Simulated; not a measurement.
C2H7BSi at 11 levels of theory: results, times and hardware

C2H7BSi has 11 atoms, and is taken here as neutral and with spin multiplicity 1. A run at the CCSD(T)/def2-TZVPP level (233 basis functions) took 8.6 min, on 2 threads of an Arm Neoverse V1.

Neighbour distances include: Si–C 1.77 Å, B–Si 2.09 Å, C–C 1.49 Å, B–C 1.59 to 1.67 Å. Single points, computed with an electronic-structure code. Each one ran with 2 threads of an Arm Neoverse V1.

Method      Basis                       Energy (hartree)  Correlation energy (hartree)  HOMO–LUMO gap (eV)  Dipole (D)  Wall time  Notes
LDA         def2-TZVPP (233 functions)  −392.54543        –                             4.20                –           2.1 s
BLYP-D4     def2-TZVPP (233 functions)  −394.69712        –                             4.23                –           3.5 s
B97M-V      def2-TZVPP (233 functions)  −394.69864        –                             4.68                –           16 s
r²SCAN-D4   def2-TZVPP (233 functions)  −394.66203        –                             4.70                1.59        9.0 s      also forces
HSE06-D4    def2-TZVPP (233 functions)  −394.48942        –                             5.34                –           5.0 s
PBE0-D4     def2-TZVPP (233 functions)  −394.50384        –                             6.11                –           4.7 s
r²SCAN0-D4  def2-TZVPP (233 functions)  −394.65145        –                             6.40                –           8.0 s
PBE-QIDH    def2-TZVPP (233 functions)  −394.39468        –                             –                   –           9.0 s      8 frozen orbitals
MP2         def2-QZVPP (451 functions)  −394.03512        −0.62486                      –                   –           43 s       8 frozen orbitals
RPA@PBE     def2-TZVPP (233 functions)  −394.37603        −1.02253                      –                   –           9.0 s      8 frozen orbitals
CCSD(T)     def2-TZVPP (233 functions)  −394.05387        −0.65764                      –                   –           8.6 min    8 frozen orbitals

With matching settings and hardware, PBE-QIDH/def2-TZVPP took about 4.4 times as long as LDA/def2-TZVPP, RPA@PBE/def2-TZVPP about 4.4 times and CCSD(T)/def2-TZVPP about 250 times. No ratio to LDA/def2-TZVPP is drawn for r²SCAN-D4/def2-TZVPP or MP2/def2-QZVPP, since the runs differ in settings.

The CCSD(T)/def2-TZVPP run was launched with:
    dft run in.yaml --threads 2 --pin off --events-out ev --progress --plain --max-ram 4352MiB

Each time is the wall time of a single run on a host shared with other jobs, which makes it rough. The times of the program are those of a development build of December 2026. Unless noted, its times include a search for a lower state from other starts. Results belong to these settings; their convergence is not shown here.
